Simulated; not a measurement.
# What PBE and PBE0 cost for C21H9N7S7

C21H9N7S7 has 44 atoms, and is taken here with a charge of −1 and with spin multiplicity 2. A run at the PBE0-D4/def2-SVP level (563 basis functions) needed 14 s, on one NVIDIA H100 GPU and 2 threads of an AMD EPYC 7R13 (Zen 3).

Neighbour distances: C–S 1.73 to 1.77 Å, C–N 1.31 to 1.37 Å, C–C 1.38 to 1.44 Å, C–H 1.10 Å. Single points, run with an electronic-structure code. Settings: def2-SVP (563 functions); unrestricted; no search from other starts; density fitting. Each one ran with one NVIDIA H100 GPU and 2 threads of an AMD EPYC 7R13 (Zen 3).
- PBE-D4 (started from an earlier run): 15 s; energy −3972.15574 hartree
- PBE0-D4: 14 s; energy −3972.36104 hartree

No cost ratio is given, since the runs differ in settings. A busy host probably lengthened the run of PBE-D4.

The PBE0-D4 run was launched with `dft run in.yaml --threads 2 --pin off --events-out ev --progress --plain --max-ram 32768MiB --backend cuda --devices 0, --max-vram 18GiB`.

Times are wall-clock times, each measured once on a shared host, where other jobs can slow it. Other jobs may have used the GPU too. The program was a development build of December 2026, and later builds may differ in speed. Results belong to these settings; their convergence is not shown here.
